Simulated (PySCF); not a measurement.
Timings for C5H8F3S: OPBE and PBE0

C5H8F3S (SMILES C[C+](C)CSC(F)(F)F) has 17 atoms, and is taken here with a charge of +1 and with spin multiplicity 1. An NMR calculation at the PBE0/pcSseg-1 level (200 basis functions) finished in 29 s in PySCF, on 1 thread of an Arm Neoverse V2. Every run below took under a minute.

Neighbour distances: C–S 1.85 to 1.89 Å, C–F 1.31 to 1.33 Å, C–C 1.44 to 1.46 Å, C–H 1.09 to 1.10 Å. NMR calculations, computed with PySCF 2.14.0 (with in-house routines). Settings: pcSseg-1 (200 functions); density fitting. Each run used 1 thread of an Arm Neoverse V2.

Method  Mean C shielding (ppm)  Mean H shielding (ppm)  HOMO–LUMO gap (eV)  Wall time  Notes
OPBE    61.6                    26.78                   1.40                18 s       continuum solvent, tetrahydrofuran
PBE0    56.3                    27.01                   3.12                29 s       also field gradients and a triplet excitation

No ratio is drawn from the two times, since the runs differ in settings.

Times are wall-clock times, each measured once on a host shared with other jobs, which makes it rough. Results belong to these settings; their convergence is not shown here.
